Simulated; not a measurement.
# InGa2Al3As6 at 2 levels of theory: results, times and hardware

The system is a crystal of composition InGa2Al3As6. A relaxation of cell and atoms at the r²SCAN level (12 atoms, 4×6×6 k mesh) finished in 5.6 min, on 2 threads of a virtual AMD Turin (Zen 5). Every run below took under ten minutes.

Starting cell: 12 atoms, space group Cm, edges of 7.040, 7.036 and 7.036 Å, angles of 60°, 80.4° and 70.5°, 23.71 Å³ per atom. Relaxation of cell and atoms, run with an electronic-structure code. Settings: plane waves to 500 eV with PAW; a 4×6×6 k mesh; no spin polarisation. r²SCAN took 5.6 min on 2 threads of a virtual AMD Turin (Zen 5). Result: relaxed volume 23.68 Å³/atom, gap 1.34 eV.

Starting cell: 12 atoms, space group Cm, edges of 7.029, 7.027 and 7.027 Å, angles of 60°, 80.4° and 70.5°, 23.62 Å³ per atom. Relaxation of cell and atoms, computed with an electronic-structure code. Settings: plane waves to 420 eV with PAW; a 6×6×6 k mesh; no spin polarisation. PBEsol took 8.8 min on 2 threads of an Arm Neoverse V1. Result: relaxed volume 23.57 Å³/atom, gap 0.81 eV.

The r²SCAN run was launched with `dft run input.yaml --threads 2 --pin off --max-ram 5120MiB --backend cpu --events-out ev --progress --plain --runs-dir out`.

Times are wall-clock times, each measured once on a host shared with other jobs, which makes it rough. The program was a development build of December 2026, and later builds may differ in speed. Gaps are read on the k mesh, which can miss the band edges. The results hold for the settings shown, and need not be converged.
